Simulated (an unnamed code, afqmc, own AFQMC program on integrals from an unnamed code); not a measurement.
# CH3B: results and run times by method

CH3B has 5 atoms, and is taken here as neutral and with spin multiplicity 3, which need not be its ground state. A run at the CCSD(T)/def2-QZVPP level (204 basis functions) took 7.5 s in the unnamed code, on one NVIDIA H100 GPU and 1 thread of an AMD EPYC 7R13 (Zen 3).

Neighbour distances: B–C 1.54 Å, C–H 1.10 to 1.11 Å. Single points, computed with the unnamed code. Settings: unrestricted.

| Method | Basis | Energy (hartree) | Correlation energy (hartree) | Wall time | Hardware | Notes |
| --- | --- | --- | --- | --- | --- | --- |
| PBE | def2-TZVP (80 functions) | −64.49851 | – | 1.6 s | 1 thread, AMD EPYC 7R13 (Zen 3) |  |
| r²SCAN | def2-TZVP (80 functions) | −64.56372 | – | 4.1 s | 1 thread, AMD EPYC 7R13 (Zen 3) |  |
| B3LYP | def2-TZVP (80 functions) | −64.60815 | – | 2.4 s | 1 thread, AMD EPYC 7R13 (Zen 3) |  |
| PBE0 | def2-TZVP (80 functions) | −64.51474 | – | 2.4 s | 1 thread, AMD EPYC 7R13 (Zen 3) |  |
| ωB97M-V | def2-TZVP (80 functions) | −64.55313 | – | 8.5 s | 1 thread, AMD EPYC 7R13 (Zen 3) |  |
| B2PLYP | def2-TZVP (80 functions) | −64.52950 | – | 2.2 s | 1 thread, AMD EPYC 7R13 (Zen 3) | 2 frozen orbitals |
| CCSD(T) | def2-TZVPP (104 functions) | −64.43973 | −0.25812 | 3.5 s | 1 × NVIDIA H100 + 1 thread, AMD EPYC 7R13 (Zen 3) | 2 frozen orbitals |
| CCSD(T) | def2-QZVPP (204 functions) | −64.45536 | −0.27082 | 7.5 s | 1 × NVIDIA H100 + 1 thread, AMD EPYC 7R13 (Zen 3) | 2 frozen orbitals |
| CCSDT(Q) | def2-TZVP (80 functions) | −64.43277 | −0.25216 | 6.5 s | 1 × NVIDIA H100 + 1 thread, AMD EPYC 7R13 (Zen 3) | 2 frozen orbitals |

No ratio to PBE/def2-TZVP is drawn for the higher levels, because of different hardware or settings or searches for a lower state.

The geometry is the same as above. Single point, computed with afqmc (an in-house AFQMC program). Settings: def2-TZVP (80 functions); unrestricted; 10 correlated electrons; integrals made beforehand. AFQMC/CISD (phaseless, with the CISD trial state; statistical error 0.09 millihartree) result: energy −64.43258 hartree.

Neighbour distances at the start: B–C 1.53 Å, C–H 1.10 to 1.13 Å. Geometry optimisation, computed with the unnamed code. Settings: def2-SVP (43 functions); unrestricted. PBE0 took 6.0 s on one NVIDIA H100 GPU and 1 thread of an AMD EPYC 7R13 (Zen 3). Result: energy −64.44659 hartree, dipole 1.06 D.

The CCSD(T)/def2-QZVPP run was launched with `dft run in.yaml --threads 1 --pin off --events-out ev --progress --plain --max-ram 16896MiB --backend cuda --devices 0, --max-vram 18GiB`.

Each time is the wall time of a single run on a host shared with other jobs, which makes it rough. Other jobs may have used the GPU too. The unnamed code was a development build of December 2026, and later builds may differ in speed. Unless noted, its times include a search for a lower state from other starts. Results belong to these settings; their convergence is not shown here.
